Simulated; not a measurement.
How long does CCSD(T) take for Ga2N2H6Cl2?

Ga2N2H6Cl2 has 12 atoms, and is taken here with a charge of +1 and with spin multiplicity 2. A run at the CCSD(T)/def2-TZVPP level (326 basis functions) finished in 1.8 min, on one NVIDIA H100 GPU and 2 threads of an AMD EPYC 7R13 (Zen 3). Every run below took under five minutes.

Neighbour distances include: Ga–Ga 2.91 Å, Ga–Cl 2.17 Å, Ga–N 2.00 Å, Ga–H 1.56 Å. Single points, run with an electronic-structure code. Settings: unrestricted.

Method     Basis                       Energy (hartree)  Correlation energy (hartree)  Wall time  Hardware                                            Notes
PBE-D4     def2-TZVPP (326 functions)  −4882.09876       –                             27 s       1 × NVIDIA H100 + 2 threads, AMD EPYC 7R13 (Zen 3)
r²SCAN-D4  def2-TZVPP (326 functions)  −4883.04861       –                             29 s       1 × NVIDIA H100 + 2 threads, AMD EPYC 7R13 (Zen 3)
B3LYP-D4   def2-TZVPP (326 functions)  −4883.32386       –                             27 s       1 × NVIDIA H100 + 2 threads, AMD EPYC 7R13 (Zen 3)
PBE0-D4    def2-TZVPP (326 functions)  −4882.24291       –                             21 s       1 × NVIDIA H100 + 2 threads, AMD EPYC 7R13 (Zen 3)
ωB97M-V    def2-TZVPP (326 functions)  −4882.84870       –                             21 s       1 × NVIDIA H100 + 2 threads, AMD EPYC 7R13 (Zen 3)
B2PLYP     def2-TZVPP (326 functions)  −4882.08595       –                             23 s       1 × NVIDIA H100 + 2 threads, AMD EPYC 7R13 (Zen 3)  30 frozen orbitals
MP2        def2-QZVPP (612 functions)  −4879.75042       −1.80225                      50 s       1 × NVIDIA H100 + 2 threads, AMD EPYC 7R13 (Zen 3)  30 frozen orbitals
RPA@HF     cc-pVTZ (298 functions)     −4879.22702       −1.30415                      3.9 min    4 threads, Arm Neoverse V2                          30 frozen orbitals
CCSD(T)    def2-TZVPP (326 functions)  −4879.19080       −1.35380                      1.8 min    1 × NVIDIA H100 + 2 threads, AMD EPYC 7R13 (Zen 3)  30 frozen orbitals

No ratio to PBE-D4/def2-TZVPP is drawn for the higher levels, because of different hardware or settings or searches for a lower state. The T1 diagnostic reaches 0.052, so coupled cluster is less dependable here than usual.

The CCSD(T)/def2-TZVPP run was launched with:
    dft run in.yaml --threads 2 --pin off --events-out ev --progress --plain --max-ram 32768MiB --backend cuda --devices 0, --max-vram 18GiB

Times are wall-clock times, each measured once on a host shared with other jobs, which makes it rough. Other jobs may have used the GPU too. The times of the program are those of a development build of December 2026. Unless noted, its times include a search for a lower state from other starts. Results belong to these settings; their convergence is not shown here.
